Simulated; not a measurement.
# The cost of calculations on ScRu

The system is a crystal of composition ScRu. A relaxation of cell and atoms at the r²SCAN level (2 atoms, 18×18×18 k mesh) took 50 s, on 1 thread of an Arm Neoverse V2. Every run below took under a minute.

Starting cell: 2 atoms, space group Pm-3m, edges of 3.199 Å, angles of 90°, 16.36 Å³ per atom. Relaxations of cell and atoms, computed with an electronic-structure code. Settings: an 18×18×18 k mesh; no spin polarisation. Hardware for each run: 1 thread of an Arm Neoverse V2.
- PBE-D3(BJ) (plane waves to 420 eV with PAW): 31 s; relaxed volume 15.92 Å³/atom, no gap
- r²SCAN (plane waves to 500 eV with PAW): 50 s; relaxed volume 16.28 Å³/atom, no gap

No ratio is drawn from the two times, since the runs differ in settings.

The r²SCAN run was launched with `dft run input.yaml --threads 1 --pin off --max-ram 2560MiB --backend cpu --events-out ev --progress --plain --runs-dir out`.

Each time is the wall time of a single run on a shared host, where other jobs can slow it. The program was a development build of December 2026, and later builds may differ in speed. The results hold for the settings shown, and need not be converged.
